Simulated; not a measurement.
# AlH2OCl3: results and run times by method

AlH2OCl3 has 7 atoms, and is taken here as neutral and with spin multiplicity 1. A geometry optimisation at the B3LYP/6-31G* level (95 basis functions) took 26 s, on 2 threads of an Arm Neoverse V1.

Neighbour distances at the start: Al–Cl 2.08 to 2.19 Å, O–H 0.97 Å. No bond of normal length joins AlCl3 and H2O, which come within 2.63 Å. Geometry optimisation, computed with an electronic-structure code. Settings: 6-31G* (95 functions). B3LYP took 26 s on 2 threads of an Arm Neoverse V1. Result: energy −1699.69300 hartree, dipole 5.54 D.

Neighbour distances at the start: Al–Cl 2.08 to 2.19 Å, O–H 0.97 Å. No bond of normal length joins AlCl3 and H2O, which come within 2.63 Å. Geometry optimisation, run with an electronic-structure code. Settings: def2-SVP (96 functions). r²SCAN took 24 s on 2 threads of an Intel Xeon at 2.8 GHz (Skylake/Cascade Lake). Result: energy −1699.00188 hartree, dipole 5.28 D.

The B3LYP/6-31G* run was launched with `dft run input.yaml --threads 2 --pin off --max-ram 3072MiB --backend cpu --events-out ev --progress --plain --runs-dir out`.

Each time is the wall time of a single run on a host shared with other jobs, which makes it rough. The times of the program are those of a development build of December 2026. Unless noted, its times include a search for a lower state from other starts. Results belong to these settings; their convergence is not shown here.
